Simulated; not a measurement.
# AlGeSiH6F at 2 levels of theory: results, times and hardware

AlGeSiH6F has 10 atoms, and is taken here as neutral and with spin multiplicity 1. A run at the r²SCAN-D4/def2-SVP level (112 basis functions) needed 1.1 s, on 2 threads of an Intel Xeon 6975P-C (Granite Rapids). Every run below took under ten seconds.

Neighbour distances include: Ge–Si 2.48 Å, Al–Ge 2.76 Å, Al–Si 2.80 Å, Al–F 1.65 Å. Single points, run with an electronic-structure code. Hardware for each run: 2 threads of an Intel Xeon 6975P-C (Granite Rapids).

| Method | Basis | Energy (hartree) | HOMO–LUMO gap (eV) | Wall time | Notes |
| --- | --- | --- | --- | --- | --- |
| r²SCAN-D4 | def2-SVP (112 functions) | −2711.74855 | 2.10 | 1.1 s | no search from other starts |
| HF | STO-3G (47 functions) | −2677.77150 | – | 0.18 s |  |

No cost ratio is given, since the runs differ in settings.

The r²SCAN-D4/def2-SVP run was launched with `dft run input.yaml --threads 2 --pin off --max-ram 4350MiB --events-out events.jsonl --progress --plain --runs-dir runs`.

Each time is the wall time of a single run on a shared host, where other jobs can slow it. The times of the program are those of a development build of December 2026. Unless noted, its times include a search for a lower state from other starts. Results belong to these settings; their convergence is not shown here.
